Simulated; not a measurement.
# C4H4N2O2S at 2 levels of theory: results, times and hardware

C4H4N2O2S (SMILES COC(=O)c1ncns1) has 13 atoms, and is taken here as neutral and with spin multiplicity 1. A run at the r²SCAN-D4/def2-SVP level (150 basis functions) needed 2.1 s, on 4 threads of an Arm Neoverse V1. Every run below took under ten seconds.

Neighbour distances include: N–S 1.62 Å, C–S 1.74 Å, C–O 1.21 to 1.42 Å, C–N 1.30 to 1.34 Å. Single points, run with an electronic-structure code. Hardware for each run: 4 threads of an Arm Neoverse V1.
- r²SCAN-D4 (def2-SVP, 150 functions; no search from other starts): 2.1 s; energy −812.29201 hartree
- HF (STO-3G, 53 functions): 0.24 s; energy −800.25058 hartree

No ratio is drawn from the two times, since the runs differ in settings.

The r²SCAN-D4/def2-SVP run was launched with `dft run input.yaml --threads 4 --pin off --max-ram 7830MiB --events-out events.jsonl --progress --plain --runs-dir runs`.

Each time is the wall time of a single run on a shared host, where other jobs can slow it. The times of the program are those of a development build of December 2026. Unless noted, its times include a search for a lower state from other starts. The results hold for the settings shown, and need not be converged.
